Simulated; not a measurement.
How long does CCSD(T) take for C3H2BrN3?

C3H2BrN3 (SMILES Brc1cncnn1) has 9 atoms, and is taken here as neutral and with spin multiplicity 1. A run at the CCSD(T)/def2-SVP level (126 basis functions) needed 42 s, on 2 threads of an Intel Xeon at 2.7 GHz. Every run below took under a minute.

Neighbour distances include: C–Br 1.90 Å, N–N 1.33 Å, C–N 1.32 to 1.34 Å, C–C 1.41 Å. Single points, computed with an electronic-structure code. Hardware for each run: 2 threads of an Intel Xeon at 2.7 GHz.

Method   Basis                       Energy (hartree)  Correlation energy (hartree)  Wall time  Notes
MP2      def2-TZVPP (262 functions)  −2851.89375       −1.32539                      18 s       15 frozen orbitals
CCSD(T)  def2-SVP (126 functions)    −2851.08309       −1.15297                      42 s       15 frozen orbitals

No ratio is drawn from the two times, since the runs differ in settings.

Another geometry was used too. Neighbour distances include: C–Br 1.88 Å, N–N 1.30 Å, C–N 1.31 to 1.33 Å, C–C 1.40 Å. Single point, computed with an electronic-structure code. Settings: def2-SVP (126 functions); no search from other starts. r²SCAN-D4 took 3.6 s on 2 threads of an Intel Xeon at 2.7 GHz. Result: energy −2853.19329 hartree.

The CCSD(T)/def2-SVP run was launched with:
    dft run input.yaml --threads 2 --pin off --max-ram 4350MiB --events-out events.jsonl --progress --plain --runs-dir runs

Each time is the wall time of a single run on a shared host, where other jobs can slow it. The program was a development build of December 2026, and later builds may differ in speed. Unless noted, its times include a search for a lower state from other starts. The results hold for the settings shown, and need not be converged.
